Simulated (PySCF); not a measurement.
# C6H13BO7 at 3 levels of theory: results, times and hardware

C6H13BO7 (SMILES OCC(O)C1OC(O)C(O)C1B(O)O) has 27 atoms, and is taken here as neutral and with spin multiplicity 1. An NMR calculation at the B3LYP/pcSseg-1 level (303 basis functions) finished in 2.0 min in PySCF, on 1 thread of an AMD EPYC 9R14 (Zen 4). Every run below took under five minutes.

Neighbour distances include: C–O 1.39 to 1.43 Å, B–O 1.34 to 1.35 Å, C–C 1.54 to 1.55 Å, B–C 1.63 Å. NMR calculations, computed with PySCF 2.14.0 (with in-house routines). Settings: pcSseg-1 (303 functions); density fitting. Each run used 1 thread of an AMD EPYC 9R14 (Zen 4).

| Method | Mean C shielding (ppm) | Mean H shielding (ppm) | HOMO–LUMO gap (eV) | Wall time | Notes |
| --- | --- | --- | --- | --- | --- |
| PBE | 98.5 | 27.67 | 5.80 | 4.1 min |  |
| B3LYP | 99.3 | 27.89 | 7.72 | 2.0 min |  |
| PBE0 | 106.6 | 27.78 | 8.31 | 2.9 min | also fields on a grid |

No ratio to PBE is drawn for B3LYP or PBE0, because of different settings or possibly different loads on the hosts. A busy host probably lengthened the runs of PBE, B3LYP and PBE0.

Times are wall-clock times, each measured once on a shared host, where other jobs can slow it. The results hold for the settings shown, and need not be converged.
